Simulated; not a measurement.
# How long does r²SCAN take for CH6GeO4?

CH6GeO4 (SMILES OC[O][GeH]([OH])[OH]) has 12 atoms, and is taken here as neutral and with spin multiplicity 1. A run at the r²SCAN-D4/def2-SVP level (132 basis functions) needed 2.8 s, on 2 threads of an Arm Neoverse V2. Every run below took under ten seconds.

Neighbour distances include: Ge–O 1.73 to 1.77 Å, C–O 1.39 to 1.40 Å, Ge–H 1.49 Å, O–H 0.95 to 0.97 Å. Single points, run with an electronic-structure code. Hardware for each run: 2 threads of an Arm Neoverse V2.
- r²SCAN-D4 (def2-SVP, 132 functions; no search from other starts): 2.8 s; energy −2418.97191 hartree, HOMO–LUMO gap 7.39 eV
- HF (STO-3G, 49 functions): 0.31 s; energy −2388.05333 hartree

No ratio is drawn from the two times, since the runs differ in settings.

The r²SCAN-D4/def2-SVP run was launched with `dft run input.yaml --threads 2 --pin off --max-ram 6090MiB --events-out events.jsonl --progress --plain --runs-dir runs`.

Times are wall-clock times, each measured once on a shared host, where other jobs can slow it. The program was a development build of December 2026, and later builds may differ in speed. Unless noted, its times include a search for a lower state from other starts. The results hold for the settings shown, and need not be converged.
